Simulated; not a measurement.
# The cost of calculations on CuSi2NH6

CuSi2NH6 (SMILES [SiH3][N]([SiH3])[Cu]) has 10 atoms, and is taken here as neutral and with spin multiplicity 3, which need not be its ground state. A run at the CCSD(T)/def2-SVP level (111 basis functions) needed 81 s, on 2 threads of an Intel Xeon Platinum 8488C (Sapphire Rapids).

Neighbour distances: Cu–N 1.87 Å, Si–N 1.76 Å, Si–H 1.49 to 1.50 Å. Single points, computed with an electronic-structure code. Settings: unrestricted. Each one ran with 2 threads of an Intel Xeon Platinum 8488C (Sapphire Rapids).
- MP2 (def2-TZVPP, 263 functions; 16 frozen orbitals): 2.7 min; energy −2276.00209 hartree, correlation energy −1.18622 hartree
- CCSD(T) (def2-SVP, 111 functions; 16 frozen orbitals): 81 s; energy −2275.02748 hartree, correlation energy −0.72444 hartree

No cost ratio is given, since the runs differ in settings.

The CCSD(T)/def2-SVP run was launched with `dft run input.yaml --threads 2 --pin off --max-ram 5220MiB --events-out events.jsonl --progress --plain --runs-dir runs`.

Times are wall-clock times, each measured once on a host shared with other jobs, which makes it rough. The program was a development build of December 2026, and later builds may differ in speed. Unless noted, its times include a search for a lower state from other starts. Results belong to these settings; their convergence is not shown here.
